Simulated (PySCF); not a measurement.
What PBE and B3LYP cost for HIBr

HIBr (SMILES [BrH+]I) has 3 atoms, and is taken here with a charge of +1 and with spin multiplicity 1. A run at the B3LYP-D3(BJ)/def2-TZVP level (104 basis functions) needed 3.3 s in PySCF, on 1 thread of an Arm Neoverse N1.

Neighbour distances: I–Br 2.55 Å, Br–H 1.45 Å. Single points, computed with PySCF 2.14.0 (with in-house routines). Settings: def2-TZVP (104 functions); density fitting; core potential. Each one ran with 1 thread of an Arm Neoverse N1.

Method         Energy (hartree)  HOMO–LUMO gap (eV)  Wall time
LDA            −2868.15149       1.25                7.9 s
PBE-D3(BJ)     −2871.72061       1.34                8.3 s
r²SCAN-D3(BJ)  −2872.21055       1.65                11 s
HF             −2869.32099       9.66                1.5 s
B3LYP-D3(BJ)   −2872.24215       2.93                3.3 s
HSE06          −2871.80810       2.61                9.1 s
PBE0-D3(BJ)    −2871.82930       3.40                3.1 s

With matching settings and hardware, PBE0-D3(BJ) took about 0.38 times as long as PBE-D3(BJ). A ratio under one can come from fewer iterations or a quieter host. No ratio to PBE-D3(BJ) is drawn for r²SCAN-D3(BJ), since the runs differ in settings.

Each time is the wall time of a single run on a shared host, where other jobs can slow it. The results hold for the settings shown, and need not be converged.
